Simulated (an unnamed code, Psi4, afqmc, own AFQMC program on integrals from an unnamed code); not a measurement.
# What PBE and CCSDT(Q) cost for BH2

BH2 has 3 atoms, and is taken here as neutral and with spin multiplicity 2. A run at the CCSDT(Q)/aug-cc-pVTZ level (92 basis functions) took 3.5 s in the unnamed code, on one NVIDIA H100 GPU and 2 threads of an AMD EPYC 7R13 (Zen 3).

Neighbour distances: B–H 1.21 Å. Single points, computed with the unnamed code.

| Method | Basis | Energy (hartree) | Correlation energy (hartree) | Wall time | Hardware | Notes |
| --- | --- | --- | --- | --- | --- | --- |
| PBE | aug-cc-pVTZ (92 functions) | −25.88296 | – | 1.8 s | 1 × NVIDIA H100 + 2 threads, AMD EPYC 7R13 (Zen 3) | unrestricted |
| r²SCAN | aug-cc-pVTZ (92 functions) | −25.91650 | – | 1.5 s | 1 × NVIDIA H100 + 2 threads, AMD EPYC 7R13 (Zen 3) | unrestricted |
| HF | aug-cc-pVTZ (92 functions) | −25.75989 | – | 0.27 s | 1 thread, AMD EPYC 7R13 (Zen 3) | unrestricted |
| B3LYP | aug-cc-pVTZ (92 functions) | −25.94597 | – | 1.3 s | 1 × NVIDIA H100 + 2 threads, AMD EPYC 7R13 (Zen 3) | unrestricted |
| PBE0 | aug-cc-pVTZ (92 functions) | −25.89430 | – | 1.2 s | 1 × NVIDIA H100 + 2 threads, AMD EPYC 7R13 (Zen 3) | unrestricted |
| ωB97M-V | aug-cc-pVTZ (92 functions) | −25.91036 | – | 1.9 s | 1 × NVIDIA H100 + 2 threads, AMD EPYC 7R13 (Zen 3) | unrestricted |
| B2PLYP | aug-cc-pVTZ (92 functions) | −25.90684 | – | 1.7 s | 1 × NVIDIA H100 + 2 threads, AMD EPYC 7R13 (Zen 3) | 1 frozen orbital; unrestricted |
| RPA@PBE | aug-cc-pVTZ (92 functions) | −25.94865 | −0.19534 | 2.2 s | 1 × NVIDIA H100 + 2 threads, AMD EPYC 7R13 (Zen 3) | 1 frozen orbital; unrestricted |
| CCSD(T) | aug-cc-pVTZ (92 functions) | −25.86386 | −0.10396 | 2.2 s | 1 × NVIDIA H100 + 2 threads, AMD EPYC 7R13 (Zen 3) | 1 frozen orbital; unrestricted |
| CCSDT | 6-31++G** (31 functions) | −25.83963 | −0.08769 | 8.0 s | 1 thread, Intel Xeon at 2.6 GHz | 1 frozen orbital; restricted open-shell; also forces |
| CCSDT(Q) | aug-cc-pVTZ (92 functions) | −25.86435 | −0.10446 | 3.5 s | 1 × NVIDIA H100 + 2 threads, AMD EPYC 7R13 (Zen 3) | 1 frozen orbital; unrestricted |
| CCSDTQ | aug-cc-pVDZ (41 functions) | −25.84452 | −0.09104 | 4.9 s | 1 × NVIDIA H100 + 2 threads, AMD EPYC 7R13 (Zen 3) | 1 frozen orbital; unrestricted |
| full CI | aug-cc-pVDZ (41 functions) | −25.84451 | – | 9.0 s | 1 × NVIDIA H100 + 2 threads, AMD EPYC 7R13 (Zen 3) | 1 frozen orbital; restricted open-shell |

No ratio to PBE/aug-cc-pVTZ is drawn for the higher levels, because of different hardware or settings or searches for a lower state. CCSDT(Q)/aug-cc-pVTZ lies 0.49 millihartree below CCSD(T)/aug-cc-pVTZ.

Neighbour distances at the start: B–H 1.19 Å. Geometry optimisations, computed with the unnamed code. Settings: unrestricted.

| Method | Basis | Energy (hartree) | Correlation energy (hartree) | Dipole (D) | Wall time | Hardware | Notes |
| --- | --- | --- | --- | --- | --- | --- | --- |
| PBE-D4 | def2-TZVPP (59 functions) | −25.88356 | – | 0.51 | 12 s | 1 thread, Intel Xeon at 2.5 GHz (Skylake/Cascade Lake) |  |
| r²SCAN-D4 | def2-TZVPP (59 functions) | −25.91693 | – | 0.46 | 11 s | 1 thread, Intel Xeon at 2.5 GHz (Skylake/Cascade Lake) |  |
| B3LYP-D4 | def2-TZVPP (59 functions) | −25.94723 | – | 0.49 | 8.6 s | 1 thread, Intel Xeon at 2.5 GHz (Skylake/Cascade Lake) |  |
| B2PLYP | def2-TZVPP (59 functions) | −25.90729 | – | – | 20 s | 1 thread, Intel Xeon at 2.5 GHz (Skylake/Cascade Lake) | 1 frozen orbital |
| MP2 | def2-TZVPP (59 functions) | −25.84310 | −0.08221 | – | 6.3 s | 1 thread, Intel Xeon at 2.5 GHz (Skylake/Cascade Lake) | 1 frozen orbital |
| CCSD(T) | cc-pV(T+d)Z | −25.86305 | −0.10274 | – | 6.5 s | 2 threads, Intel Xeon Platinum 8488C (Sapphire Rapids) | 1 frozen orbital |

No ratio to PBE-D4/def2-TZVPP is drawn for the higher levels, because of different hardware or settings or possibly different numbers of steps.

Neighbour distances: B–H 1.19 Å. Single point, computed with afqmc (an in-house AFQMC program). Settings: cc-pVQZ (115 functions); unrestricted; 5 correlated electrons; integrals made beforehand; AFQMC/HF (phaseless, with the HF trial state; statistical error 0.66 millihartree) on one NVIDIA H100 GPU and 2 threads of an AMD EPYC 7R13 (Zen 3). Result: energy −25.86854 hartree.

Neighbour distances: B–H 1.19 Å. Single points, run with Psi4 1.11. Settings: def2-TZVPPD (71 functions); unrestricted. Each one ran with 1 thread of an Intel Xeon at 2.5 GHz (Skylake/Cascade Lake).

| Method | Energy (hartree) | Correlation energy (hartree) | Dipole (D) | Notes |
| --- | --- | --- | --- | --- |
| PBE | −25.88317 | – | 0.49 |  |
| r²SCAN | −25.91688 | – | 0.45 | also forces |
| HF | −25.76083 | – | 0.47 |  |
| ωB97M-V | −25.91099 | – | 0.50 |  |
| DSD-PBEP86 | −25.87381 | – | – | 1 frozen orbital; density fitting for correlation |
| MP2 | −25.84324 | −0.08241 | – | 1 frozen orbital |
| MP3 | −25.85797 | −0.09714 | – | 1 frozen orbital |
| CCSD(T) | −25.86374 | −0.10291 | – | 1 frozen orbital |

MP2 gives 80 % of the correlation energy of CCSD(T).

The CCSDT(Q)/aug-cc-pVTZ run was launched with `dft run in.yaml --threads 2 --pin off --events-out ev --progress --plain --max-ram 23808MiB --backend cuda --devices 0, --max-vram 18GiB`.

Times are wall-clock times, each measured once on a shared host, where other jobs can slow it. Other jobs may have used the GPU too. The unnamed code was a development build of December 2026, and later builds may differ in speed. Unless noted, its times include a search for a lower state from other starts. Results belong to these settings; their convergence is not shown here.
